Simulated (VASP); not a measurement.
# The cost of calculations on Be3Se2O

The system is a crystal of composition Be3Se2O. A run at the HSE06 level (6 atoms, 4×4×6 k mesh) needed 14 min in VASP, with 4 MPI ranks on an Intel Xeon Platinum 8488C (Sapphire Rapids).

Cell: 6 atoms, space group Cm, edges of 5.792, 5.792 and 3.672 Å, angles of 105.7°, 105.7° and 120.3°, 14.89 Å³ per atom. Single points with forces and stress, computed with VASP 6.6.1. Settings: plane waves to 520 eV with PAW (Be, O, Se); no spin polarisation.
- PBE (4×4×6 mesh; also fields on a grid): 29 s with 4 MPI ranks on an Intel Xeon Platinum 8488C (Sapphire Rapids); gap 2.82 eV, pressure 0.0 GPa, largest force 0.003 eV/Å
- PBEsol (6×6×8 mesh): 2.5 min with 1 MPI rank on an Intel Xeon Platinum 8488C (Sapphire Rapids); gap 2.68 eV, pressure −2.1 GPa, largest force 0.044 eV/Å
- HSE06 (4×4×6 mesh; PRECFOCK = Fast): 14 min with 4 MPI ranks on an Intel Xeon Platinum 8488C (Sapphire Rapids); gap 3.73 eV, pressure −2.1 GPa, largest force 0.116 eV/Å

No ratio to PBE is drawn for HSE06, since the runs differ in settings. The gap is 0.91 eV wider with HSE06 than with PBE. The time of HSE06 includes a first step with PBE, which took 20 s.

Each step of the HSE06 run was launched with `mpirun -np 4 vasp_std > vasp.out`.

Each time is the wall time of a single run on a host shared with other jobs, which makes it rough. Gaps are read on the k mesh, which can miss the band edges. The results hold for the settings shown, and need not be converged.
